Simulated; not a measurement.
# What PBE and CCSD(T) cost for As2S

As2S has 3 atoms, and is taken here as neutral and with spin multiplicity 3, which need not be its ground state. A run at the CCSD(T)/def2-TZVPP level (138 basis functions) finished in 34 s, on 4 threads of an Arm Neoverse N1, building on an earlier run.

Neighbour distances: As–As 2.41 Å, As–S 2.21 Å. Single points, computed with an electronic-structure code. Settings: unrestricted; no search from other starts. Each run used 4 threads of an Arm Neoverse N1.

| Method | Basis | Energy (hartree) | Correlation energy (hartree) | Wall time | Notes |
| --- | --- | --- | --- | --- | --- |
| PBE-D4 | def2-TZVP (133 functions) | −4869.14881 | – | 2.5 s | started from an earlier run |
| revPBE-D4 | def2-TZVP (133 functions) | −4869.56527 | – | 2.5 s | started from an earlier run |
| r²SCAN-D4 | def2-TZVP (133 functions) | −4869.93548 | – | 7.5 s | started from an earlier run |
| HF | STO-3G (45 functions) | −4811.77139 | – | 0.35 s |  |
| CAM-B3LYP-D4 | def2-TZVP (133 functions) | −4870.22477 | – | 5.5 s | started from an earlier run |
| PBE0-D4 | def2-TZVP (133 functions) | −4869.30137 | – | 4.7 s | started from an earlier run |
| ωB97M-V | def2-TZVP (133 functions) | −4869.70555 | – | 15 s | started from an earlier run |
| PBE-QIDH | def2-TZVP (133 functions) | −4868.55754 | – | 6.5 s | 23 frozen orbitals; started from an earlier run |
| MP2 | def2-TZVP (133 functions) | −4866.61976 | −0.64321 | 3.3 s | 23 frozen orbitals; started from an earlier run |
| RPA@PBE | def2-TZVP (133 functions) | −4866.91042 | −0.99056 | 3.9 s | 23 frozen orbitals; started from an earlier run |
| CCSD(T) | def2-TZVPP (138 functions) | −4866.66796 | −0.69138 | 34 s | 23 frozen orbitals; started from an earlier run |

No ratio to PBE-D4/def2-TZVP is drawn for the higher levels, because of different settings or a start from an earlier run.

The CCSD(T)/def2-TZVPP run was launched with `dft run in.yaml --threads 4 --pin off --events-out ev --progress --plain --max-ram 3916MiB`.

Times are wall-clock times, each measured once on a host shared with other jobs, which makes it rough. The program was a development build of December 2026, and later builds may differ in speed. Results belong to these settings; their convergence is not shown here.
